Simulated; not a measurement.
# The cost of calculations on C3H6N2OSi2

C3H6N2OSi2 (SMILES C[SiH](C#N)O[SiH2]C#N) has 14 atoms, and is taken here as neutral and with spin multiplicity 3, which need not be its ground state. A run at the PBE0/def2-SVPD level (219 basis functions) finished in 39 s, on 4 threads of an Arm Neoverse V1.

Neighbour distances include: Si–O 1.65 to 1.66 Å, Si–C 1.85 to 1.87 Å, C–N 1.17 Å, Si–H 1.48 Å. Single point, run with an electronic-structure code. Settings: def2-SVPD (219 functions); unrestricted. PBE0 took 39 s on 4 threads of an Arm Neoverse V1. Result: energy −880.51663 hartree.

Another geometry was used too. Neighbour distances include: Si–O 1.62 to 1.63 Å, Si–C 1.87 to 1.89 Å, C–N 1.14 to 1.15 Å, Si–H 1.46 Å. Single point, computed with an electronic-structure code. Settings: def2-SVP (150 functions); unrestricted; no search from other starts. r²SCAN-D4 took 8.4 s on 4 threads of an Arm Neoverse V1. Result: energy −880.85972 hartree.

The PBE0/def2-SVPD run was launched with `dft run input.yaml --threads 4 --pin off --max-ram 7830MiB --events-out events.jsonl --progress --plain --runs-dir runs`.

Times are wall-clock times, each measured once on a host shared with other jobs, which makes it rough. The times of the program are those of a development build of December 2026. Unless noted, its times include a search for a lower state from other starts. Results belong to these settings; their convergence is not shown here.
